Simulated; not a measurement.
C4H10GaN: results and run times by method

C4H10GaN has 16 atoms, and is taken here with a charge of +1 and with spin multiplicity 2. A run at the ωB97M-V/pcseg-2 level (333 basis functions) took 33 s, on 4 threads of an Arm Neoverse V1. Every run below took under five minutes.

Neighbour distances include: Ga–N 2.18 Å, Ga–C 1.99 Å, C–N 1.14 Å, C–C 1.44 Å. Single point with forces, run with an electronic-structure code. Settings: ANO-RCC-VTZP (333 functions); unrestricted. r²SCAN0 took 3.1 min on 4 threads of an Arm Neoverse V1. Result: energy −2156.72044 hartree.

Another geometry was used too. Neighbour distances include: Ga–C 1.90 to 2.19 Å, C–N 1.31 Å, C–C 1.47 Å, Ga–H 1.49 Å. No bond of normal length joins C2H3N, C2H6Ga and H, which come within 1.49 Å. The geometry need not be a minimum. Single point, run with an electronic-structure code. Settings: pcseg-2 (333 functions); unrestricted; no search from other starts; density fitting. ωB97M-V took 33 s on 4 threads of an Arm Neoverse V1. Result: energy −2136.91123 hartree.

The ωB97M-V/pcseg-2 run was launched with:
    dft run in.yaml --threads 4 --pin off --events-out ev --progress --plain --max-ram 11315MiB

Times are wall-clock times, each measured once on a host shared with other jobs, which makes it rough. The times of the program are those of a development build of December 2026. Unless noted, its times include a search for a lower state from other starts. Results belong to these settings; their convergence is not shown here.
